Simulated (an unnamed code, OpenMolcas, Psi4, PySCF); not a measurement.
C2H3N at 14 levels of theory: results, times and hardware

C2H3N has 6 atoms, and is taken here with a charge of +1 and with spin multiplicity 2. A run at the CCSD(T)/def2-SVPD level (84 basis functions) took 47 s in the unnamed code, on 1 thread of an Arm Neoverse V1.

Neighbour distances: C–N 1.16 to 1.41 Å, C–H 1.09 Å. Single points, computed with the unnamed code. Settings: def2-SVPD (84 functions); unrestricted. Hardware for each run: 1 thread of an Arm Neoverse V1.

Method    Energy (hartree)  Correlation energy (hartree)  Wall time  Notes
PBE       −132.04634        –                             8.1 s
SVWN5     −131.03149        –                             4.8 s
r²SCAN    −132.13254        –                             15 s
HF        −131.43457        –                             2.7 s
B3LYP     −132.21127        –                             10 s
PBE0      −132.05154        –                             9.3 s
ωB97M-V   −132.14914        –                             58 s
PBE-QIDH  −132.00049        –                             8.1 s      3 frozen orbitals
MP2       −131.80427        −0.36970                      3.9 s      3 frozen orbitals
RPA@PBE   −132.04932        −0.65328                      15 s       3 frozen orbitals
CCSD(T)   −131.86943        −0.43486                      47 s       3 frozen orbitals

No ratio to PBE is drawn for the higher levels, because of different settings or searches for a lower state. ⟨S²⟩ of the unrestricted determinant reaches 1.16, against 0.75 for a pure spin state. MP2 gives 85 % of the correlation energy of CCSD(T). The T1 diagnostic reaches 0.050, so coupled cluster is less dependable here than usual.

The geometry is the same as above. Single points, run with Psi4 1.11. Settings: def2-SVPD (84 functions); unrestricted. Hardware for each run: 1 thread of an Intel Xeon at 2.5 GHz (Skylake/Cascade Lake).

Method   Energy (hartree)  Correlation energy (hartree)  Notes
PBE      −132.04634        –                             also forces
r²SCAN   −132.13254        –                             also forces
HF       −131.43457        –
HSE06    −132.06356        –
B2PLYP   −132.07956        –                             3 frozen orbitals; density fitting for correlation
MP2      −131.80427        −0.36970                      3 frozen orbitals
MP3      −131.82659        −0.39202                      3 frozen orbitals
CCSD(T)  −131.86943        −0.43486                      3 frozen orbitals

⟨S²⟩ of the unrestricted determinant reaches 1.16, against 0.75 for a pure spin state. MP2 gives 85 % of the correlation energy of CCSD(T). The T1 diagnostic reaches 0.071, so coupled cluster is less dependable here than usual.

The geometry is the same as above. Single points, computed with PySCF 2.14.0. Settings: def2-SVPD (84 functions); unrestricted.

Method   Energy (hartree)  Correlation energy (hartree)  Hardware                   Notes
PBE      −132.04634        –                             1 thread, Arm Neoverse V2
r²SCAN   −132.13254        –                             1 thread, Arm Neoverse V2
PBE0     −132.05154        –                             1 thread, Arm Neoverse V2
B2PLYP   −132.07956        –                             1 thread, Arm Neoverse V1  3 frozen orbitals
CCSD(T)  −131.86943        −0.43486                      1 thread, Arm Neoverse V2  3 frozen orbitals

⟨S²⟩ of the unrestricted determinant reaches 1.16, against 0.75 for a pure spin state. The T1 diagnostic reaches 0.050, so coupled cluster is less dependable here than usual.

The geometry is the same as above. Single points, run with OpenMolcas 26.06. Settings: def2-SVPD (84 functions). Each run used 1 thread of an Arm Neoverse V2.

Method   Energy (hartree)  Notes
PBE      −132.04634        unrestricted
r²SCAN   −132.13254        unrestricted
HF       −131.43457        unrestricted
B3LYP    −132.21127        unrestricted
CCSD(T)  −131.87068        3 frozen orbitals; restricted open-shell

⟨S²⟩ of the unrestricted determinant reaches 1.16, against 0.75 for a pure spin state.

The CCSD(T) (unnamed code) run was launched with:
    dft run job.yaml --threads 1 --pin off --max-ram 3480MiB --events-out events.jsonl --progress --plain --runs-dir runs

Times are wall-clock times, each measured once on a host shared with other jobs, which makes it rough. The unnamed code was a development build of December 2026, and later builds may differ in speed. Unless noted, its times include a search for a lower state from other starts. Results belong to these settings; their convergence is not shown here.
